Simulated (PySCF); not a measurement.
# Timings for C6H16Si2: B97-2 and PBE0

C6H16Si2 (SMILES CC1C[SiH2]CC([SiH3])C1) has 24 atoms, and is taken here as neutral and with spin multiplicity 1. A run at the PBE0/def2-SVP level (200 basis functions) finished in 14 s in PySCF, on 1 thread of an Intel Xeon 6985P-C. Every run below took under a minute.

Neighbour distances: Si–C 1.90 to 1.91 Å, C–C 1.53 to 1.54 Å, Si–H 1.46 to 1.47 Å, C–H 1.09 to 1.10 Å. NMR calculation, run with PySCF 2.14.0 (with in-house routines). Settings: pcSseg-1 (230 functions); density fitting; continuum solvent, water. B97-2 took 36 s on 1 thread of an Intel Xeon 6985P-C. Result: mean C shielding 163.7 ppm, mean H shielding 29.76 ppm, HOMO–LUMO gap 7.78 eV.

The geometry is the same as above. Single point, run with PySCF 2.14.0 (with in-house routines). Settings: def2-SVP (200 functions); density fitting; continuum solvent, water. PBE0 took 14 s on 1 thread of an Intel Xeon 6985P-C. Result: energy −816.37227 hartree, HOMO–LUMO gap 8.17 eV, dipole 0.92 D.

Each time is the wall time of a single run on a shared host, where other jobs can slow it. Results belong to these settings; their convergence is not shown here.
